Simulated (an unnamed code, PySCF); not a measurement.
# C4H5PS at 4 levels of theory: results, times and hardware

C4H5PS (SMILES Pc1ccsc1) has 11 atoms, and is taken here as neutral and with spin multiplicity 1. A run at the CCSD(T)/def2-SVP level (117 basis functions) finished in 11 s in the unnamed code, on 2 threads of an Intel Xeon at 2.7 GHz.

Neighbour distances include: C–S 1.73 Å, C–P 1.84 Å, C–C 1.38 to 1.44 Å, P–H 1.44 Å. Single points, computed with the unnamed code. Hardware for each run: 2 threads of an Intel Xeon at 2.7 GHz.

| Method | Basis | Energy (hartree) | Correlation energy (hartree) | Wall time | Notes |
| --- | --- | --- | --- | --- | --- |
| MP2 | def2-TZVPP (278 functions) | −893.66584 | −0.96765 | 11 s | 14 frozen orbitals |
| CCSD(T) | def2-SVP (117 functions) | −893.13443 | −0.86498 | 11 s | 14 frozen orbitals |

No ratio is drawn from the two times, since the runs differ in settings.

Another geometry was used too. Neighbour distances include: C–S 1.72 Å, C–P 1.82 Å, C–C 1.35 to 1.42 Å, P–H 1.39 to 1.40 Å. NMR calculation with field gradients, run with PySCF 2.14.0 (with in-house routines). Settings: pcSseg-1 (141 functions); density fitting; PBE0. Result: mean C shielding 52.8 ppm, mean H shielding 25.80 ppm, HOMO–LUMO gap 6.14 eV.

Neighbour distances include: C–S 1.72 Å, C–P 1.82 Å, C–C 1.35 to 1.42 Å, P–H 1.39 to 1.40 Å. Single point, computed with the unnamed code. Settings: def2-SVP (117 functions); no search from other starts. r²SCAN-D4 took 3.0 s on 2 threads of an Intel Xeon at 2.7 GHz. Result: energy −894.46704 hartree.

The CCSD(T)/def2-SVP run was launched with `dft run input.yaml --threads 2 --pin off --max-ram 4350MiB --events-out events.jsonl --progress --plain --runs-dir runs`.

Each time is the wall time of a single run on a shared host, where other jobs can slow it. The times of the unnamed code are those of a development build of December 2026. Unless noted, its times include a search for a lower state from other starts. Results belong to these settings; their convergence is not shown here.
